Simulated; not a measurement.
# What PBE and r²SCAN cost for Sn2TeO3

The system is a crystal of composition Sn2TeO3. A run at the r²SCAN level (6 atoms, 12×12×4 k mesh) needed 83 s, on 1 thread of an Arm Neoverse V1.

Cell: 6 atoms, space group P3m1, edges of 3.274, 3.274 and 13.624 Å, angles of 90°, 90° and 120°, 21.08 Å³ per atom. Single points with forces and stress, run with an electronic-structure code. Settings: a 12×12×4 k mesh; no spin polarisation. Each run used 1 thread of an Arm Neoverse V1.

| Method | Basis | Gap (eV) | Pressure (GPa) | Largest force (eV/Å) | Wall time | Notes |
| --- | --- | --- | --- | --- | --- | --- |
| PBE | PAW, 420 eV | none | 0.0 | 0.001 | 3.4 min | also bands on a path, DOS, Bader charges, populations and fields on a grid |
| r²SCAN | PAW, 500 eV | none | −3.3 | 0.524 | 83 s |  |

No cost ratio is given, since the runs differ in settings.

The r²SCAN run was launched with `dft run input.yaml --threads 1 --pin off --max-ram 2560MiB --backend cpu --events-out ev --progress --plain --runs-dir out`.

Each time is the wall time of a single run on a shared host, where other jobs can slow it. The times of the program are those of a development build of December 2026. Results belong to these settings; their convergence is not shown here.
